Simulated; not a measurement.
# The cost of calculations on CH5OSi

CH5OSi has 8 atoms, and is taken here with a charge of −1 and with spin multiplicity 1. A run at the CCSD(T)/def2-TZVP level (129 basis functions) needed 17 s, on 1 thread of an Arm Neoverse V1.

Neighbour distances include: Si–O 1.73 Å, Si–C 1.76 Å, Si–H 1.53 Å, O–H 0.97 Å. Single points, computed with an electronic-structure code. Settings: def2-TZVP (129 functions). Hardware for each run: 1 thread of an Arm Neoverse V1.

| Method | Energy (hartree) | Correlation energy (hartree) | Wall time | Notes |
| --- | --- | --- | --- | --- |
| PBE | −405.62132 | – | 2.3 s |  |
| HF | −404.62765 | – | 1.1 s |  |
| B3LYP | −405.94174 | – | 2.8 s |  |
| ωB97M-V | −405.83894 | – | 11 s |  |
| MP2 | −405.17875 | −0.55110 | 1.8 s | 7 frozen orbitals |
| CCSD(T) | −405.23069 | −0.60304 | 17 s | 7 frozen orbitals |

On like hardware and at like settings, ωB97M-V took about 4.6 times as long as PBE, and MP2 about 0.77 times. A ratio under one can come from fewer iterations or a quieter host. No ratio to PBE is drawn for CCSD(T), since the runs differ in settings. MP2 gives 91 % of the correlation energy of CCSD(T).

The CCSD(T) run was launched with `dft run in.yaml --threads 1 --pin off --max-ram 3480MiB --events-out events.jsonl --progress --plain --runs-dir runs`.

Each time is the wall time of a single run on a host shared with other jobs, which makes it rough. The program was a development build of December 2026, and later builds may differ in speed. Unless noted, its times include a search for a lower state from other starts. The results hold for the settings shown, and need not be converged.
